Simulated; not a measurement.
# Timings for CH4FNSi: r²SCAN, CCSD(T) and more

CH4FNSi (SMILES CN[Si]F) has 8 atoms, and is taken here as neutral and with spin multiplicity 1. A run at the CCSD(T)/def2-TZVP level (154 basis functions) needed 38 s, on 2 threads of an Intel Xeon at 2.5 GHz (Skylake/Cascade Lake). Every run below took under a minute.

Neighbour distances include: Si–F 1.66 Å, Si–N 1.72 Å, C–N 1.45 Å, N–H 1.02 Å. Single points, run with an electronic-structure code. Each run used 2 threads of an Intel Xeon at 2.5 GHz (Skylake/Cascade Lake).
- PBE0 (def2-TZVPD, 193 functions; also forces): 11 s; energy −484.42178 hartree, HOMO–LUMO gap 5.99 eV, dipole 2.64 D
- CCSD(T) (def2-TZVP, 154 functions; 8 frozen orbitals): 38 s; energy −483.95221 hartree, correlation energy −0.78337 hartree

No cost ratio is given, since the runs differ in settings.

Another geometry was used too. Neighbour distances include: Si–F 1.65 Å, Si–N 1.70 Å, C–N 1.44 Å, N–H 1.01 Å. Single point, computed with an electronic-structure code. Settings: def2-SVP (80 functions); no search from other starts. r²SCAN-D4 took 2.1 s on 2 threads of an Intel Xeon at 2.5 GHz (Skylake/Cascade Lake). Result: energy −484.28228 hartree.

The CCSD(T)/def2-TZVP run was launched with `dft run input.yaml --threads 2 --pin off --max-ram 4350MiB --events-out events.jsonl --progress --plain --runs-dir runs`.

Times are wall-clock times, each measured once on a host shared with other jobs, which makes it rough. The program was a development build of December 2026, and later builds may differ in speed. Unless noted, its times include a search for a lower state from other starts. Results belong to these settings; their convergence is not shown here.
